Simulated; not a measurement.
# CH7AlSiTe at 2 levels of theory: results, times and hardware

CH7AlSiTe (SMILES [CH2]1[AlH2-][TeH+][SiH2]1) has 11 atoms, and is taken here as neutral and with spin multiplicity 1. A run at the r²SCAN-D4/def2-SVP level (111 basis functions) needed 2.2 s, on 2 threads of an Arm Neoverse V2. Every run below took under ten seconds.

Neighbour distances include: Si–Te 2.56 Å, Al–Te 2.78 Å, Si–C 1.89 Å, Al–C 2.05 Å. Single points, computed with an electronic-structure code. Hardware for each run: 2 threads of an Arm Neoverse V2.
- r²SCAN-D4 (def2-SVP, 111 functions; no search from other starts; core potential): 2.2 s; energy −842.09700 hartree
- HF (STO-3G, 57 functions): 0.42 s; energy −7113.27374 hartree

No cost ratio is given, since the runs differ in settings.

The r²SCAN-D4/def2-SVP run was launched with `dft run input.yaml --threads 2 --pin off --max-ram 4350MiB --events-out events.jsonl --progress --plain --runs-dir runs`.

Times are wall-clock times, each measured once on a shared host, where other jobs can slow it. The times of the program are those of a development build of December 2026. Unless noted, its times include a search for a lower state from other starts. The results hold for the settings shown, and need not be converged.
